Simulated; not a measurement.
W4Se8 at 5 levels of theory: results, times and hardware

W4Se8 has 12 atoms, and is taken here with a charge of +1 and with spin multiplicity 2. A run at the RPA@PBE/def2-SVP level (384 basis functions) took 33 s, on one NVIDIA H100 GPU and 2 threads of an AMD EPYC 7R13 (Zen 3), building on an earlier run.

Neighbour distances: W–W 2.56 to 3.05 Å, W–Se 2.27 to 2.78 Å, Se–Se 2.42 Å. Single points, run with an electronic-structure code. Settings: unrestricted; no search from other starts; core potential; started from an earlier run. Hardware for each run: one NVIDIA H100 GPU and 2 threads of an AMD EPYC 7R13 (Zen 3).

Method     Basis                      Energy (hartree)  Correlation energy (hartree)  Wall time  Notes
PBE-D4     def2-SVP (384 functions)   −19476.18164      –                             13 s
r²SCAN-D4  def2-TZVP (544 functions)  −19481.29596      –                             19 s       density fitting
PBE0-D4    def2-SVP (384 functions)   −19476.49183      –                             23 s
MP2        def2-SVP (384 functions)   −19465.40551      −3.41285                      37 s       72 frozen orbitals
RPA@PBE    def2-SVP (384 functions)   −19466.32188      −4.60851                      33 s       72 frozen orbitals

No ratio to PBE-D4/def2-SVP is drawn for the higher levels, because of different settings or a start from an earlier run. ⟨S²⟩ of the unrestricted determinant reaches 3.24, against 0.75 for a pure spin state.

The RPA@PBE/def2-SVP run was launched with:
    dft run in.yaml --threads 2 --pin off --events-out ev --progress --plain --max-ram 32768MiB --backend cuda --devices 0, --max-vram 18GiB

Times are wall-clock times, each measured once on a shared host, where other jobs can slow it. Other jobs may have used the GPU too. The program was a development build of December 2026, and later builds may differ in speed. The results hold for the settings shown, and need not be converged.
